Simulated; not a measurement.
# CH5N: results and run times by method

CH5N has 7 atoms, and is taken here as neutral and with spin multiplicity 3, which need not be its ground state. A run at the CCSDT(Q)/cc-pVDZ level (53 basis functions) took 6.0 s, on one NVIDIA H100 GPU and 2 threads of an AMD EPYC 7R13 (Zen 3). Every run below took under ten seconds.

Neighbour distances: N–H 1.01 to 1.14 Å, C–H 1.08 to 1.25 Å. The geometry need not be a minimum. Single points, computed with an electronic-structure code. Settings: cc-pVDZ (53 functions).

| Method | Energy (hartree) | Correlation energy (hartree) | Dipole (D) | Wall time | Hardware | Notes |
| --- | --- | --- | --- | --- | --- | --- |
| PBE | −95.55630 | – | – | 0.83 s | 1 thread, AMD EPYC 7R13 (Zen 3) | unrestricted |
| r²SCAN | −95.63556 | – | 1.41 | 1.7 s | 1 thread, AMD EPYC 7R13 (Zen 3) | unrestricted; also forces |
| HF | −95.07431 | – | – | 0.27 s | 1 thread, AMD EPYC 7R13 (Zen 3) | unrestricted |
| B3LYP | −95.69051 | – | – | 1.0 s | 1 thread, AMD EPYC 7R13 (Zen 3) | unrestricted |
| PBE0 | −95.57114 | – | 1.43 | 1.1 s | 1 thread, AMD EPYC 7R13 (Zen 3) | unrestricted; also forces |
| r²SCANh | −95.63124 | – | – | 1.6 s | 1 thread, AMD EPYC 7R13 (Zen 3) | unrestricted |
| B2PLYP | −95.57392 | – | – | 1.2 s | 1 thread, AMD EPYC 7R13 (Zen 3) | 2 frozen orbitals; unrestricted |
| RPA@PBE | −95.57691 | −0.52227 | – | 1.1 s | 1 thread, AMD EPYC 7R13 (Zen 3) | 2 frozen orbitals; unrestricted |
| MRCISD+Q(4,4) | −95.41053 | – | – | 1.8 s | 1 × NVIDIA H100 + 2 threads, AMD EPYC 7R13 (Zen 3) | frozen core; restricted open-shell |
| CCSD(T) | −95.41412 | −0.33982 | – | 8.0 s | 1 thread, AMD EPYC 7R13 (Zen 3) | 2 frozen orbitals; unrestricted; also forces |
| CCSDT(Q) | −95.41549 | −0.34119 | – | 6.0 s | 1 × NVIDIA H100 + 2 threads, AMD EPYC 7R13 (Zen 3) | 2 frozen orbitals; unrestricted |

No ratio to PBE is drawn for the higher levels, because of different hardware or settings or searches for a lower state. CCSDT(Q) lies 1.37 millihartree below CCSD(T).

The CCSDT(Q) run was launched with `dft run in.yaml --threads 2 --pin off --events-out ev --progress --plain --max-ram 16896MiB --backend cuda --devices 0, --max-vram 18GiB`.

Each time is the wall time of a single run on a shared host, where other jobs can slow it. Other jobs may have used the GPU too. The program was a development build of December 2026, and later builds may differ in speed. Unless noted, its times include a search for a lower state from other starts. Results belong to these settings; their convergence is not shown here.
